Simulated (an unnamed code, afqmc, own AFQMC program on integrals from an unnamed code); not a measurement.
# How long does CCSDT(Q) take for GeNH2?

GeNH2 has 4 atoms, and is taken here as neutral and with spin multiplicity 2. A run at the CCSDT(Q)/cc-pVDZ level (51 basis functions) took 21 s in the unnamed code, on 1 thread of an Intel Xeon 6975P-C (Granite Rapids).

Neighbour distances: Ge–N 1.71 Å, Ge–H 1.58 Å, N–H 1.01 Å. The geometry need not be a minimum. Single points, computed with the unnamed code.

| Method | Basis | Energy (hartree) | Correlation energy (hartree) | Wall time | Hardware | Notes |
| --- | --- | --- | --- | --- | --- | --- |
| PBE | cc-pVDZ (51 functions) | −2132.47285 | – | 0.78 s | 1 thread, Intel Xeon 6975P-C (Granite Rapids) | unrestricted |
| revPBE | cc-pVDZ (51 functions) | −2132.68111 | – | 0.75 s | 1 thread, Intel Xeon 6975P-C (Granite Rapids) | unrestricted |
| r²SCAN | cc-pVDZ (51 functions) | −2132.80897 | – | 1.6 s | 1 thread, Intel Xeon 6975P-C (Granite Rapids) | unrestricted |
| HF | cc-pVDZ (51 functions) | −2130.87268 | – | 1.6 s | 1 thread, Intel Xeon 6975P-C (Granite Rapids) | unrestricted |
| B3LYP | cc-pVDZ (51 functions) | −2132.89779 | – | 1.1 s | 1 thread, Intel Xeon 6975P-C (Granite Rapids) | unrestricted |
| PBE0 | cc-pVDZ (51 functions) | −2132.52017 | – | 1.2 s | 1 thread, Intel Xeon 6975P-C (Granite Rapids) | unrestricted |
| ωB97M-V | cc-pVDZ (51 functions) | −2132.70586 | – | 4.2 s | 1 thread, Intel Xeon 6975P-C (Granite Rapids) | unrestricted |
| B2PLYP | cc-pVDZ (51 functions) | −2132.37577 | – | 2.0 s | 1 thread, Intel Xeon 6975P-C (Granite Rapids) | 15 frozen orbitals; unrestricted |
| MP2 | cc-pVDZ (51 functions) | −2131.12028 | −0.24759 | 4.4 s | 1 thread, Intel Xeon Platinum 8488C (Sapphire Rapids) | 10 frozen orbitals; unrestricted |
| RPA@PBE | cc-pVDZ (51 functions) | −2131.26263 | −0.43148 | 1.3 s | 1 thread, Intel Xeon 6975P-C (Granite Rapids) | 15 frozen orbitals; unrestricted |
| SC-NEVPT2(3,3) | cc-pVDZ (51 functions) | −2131.11006 | – | 7.0 s | 1 thread, Arm Neoverse V2 | frozen core; restricted open-shell |
| CCSD(T) | cc-pVDZ (51 functions) | −2131.15012 | −0.27744 | 7.0 s | 1 thread, Intel Xeon 6975P-C (Granite Rapids) | 15 frozen orbitals; unrestricted |
| CCSD(T) | def2-TZVPP (107 functions) | −2131.26266 | −0.34398 | 20 s | 1 × NVIDIA H100 + 2 threads, AMD EPYC 7R13 (Zen 3) | 15 frozen orbitals; restricted open-shell |
| CCSDT(Q) | cc-pVDZ (51 functions) | −2131.15424 | −0.28155 | 21 s | 1 thread, Intel Xeon 6975P-C (Granite Rapids) | 15 frozen orbitals; unrestricted |

No ratio to PBE/cc-pVDZ is drawn for the higher levels, because of different hardware or settings or searches for a lower state. CCSDT(Q)/cc-pVDZ lies 4.12 millihartree below CCSD(T)/cc-pVDZ. The T1 diagnostic reaches 0.090, so coupled cluster is less dependable here than usual.

The geometry is the same as above. Single points, computed with afqmc (an in-house AFQMC program). Settings: unrestricted; 11 correlated electrons; integrals made beforehand.

| Method | Basis | Energy (hartree) | Hardware | Notes |
| --- | --- | --- | --- | --- |
| AFQMC/HF | cc-pVDZ (51 functions) | −2131.14857 | 1 thread, Intel Xeon 6975P-C (Granite Rapids) | phaseless, with the HF trial state; statistical error 2.43 millihartree |
| AFQMC/HF | cc-pVTZ (101 functions) | −2131.30302 | 1 × NVIDIA H100 + 2 threads, AMD EPYC 7R13 (Zen 3) | phaseless, with the HF trial state; statistical error 1.19 millihartree |

Neighbour distances: Ge–N 1.71 Å, Ge–H 1.58 Å, N–H 1.01 Å. The geometry need not be a minimum. Single points, run with the unnamed code. Each one ran with 1 thread of an Intel Xeon Platinum 8488C (Sapphire Rapids).

| Method | Basis | Energy (hartree) | Wall time | Notes |
| --- | --- | --- | --- | --- |
| PBE | cc-pVDZ (51 functions) | −2132.46996 | 1.2 s | unrestricted |
| full CI | STO-3G (25 functions) | −2106.68234 | 0.81 s | 15 frozen orbitals; restricted open-shell |

No ratio is drawn from the two times, since the runs differ in settings.

The CCSDT(Q)/cc-pVDZ run was launched with `dft run in.yaml --threads 1 --pin off --events-out ev --progress --plain --max-ram 2393MiB`.

Each time is the wall time of a single run on a shared host, where other jobs can slow it. Other jobs may have used the GPU too. The unnamed code was a development build of December 2026, and later builds may differ in speed. Unless noted, its times include a search for a lower state from other starts. Results belong to these settings; their convergence is not shown here.
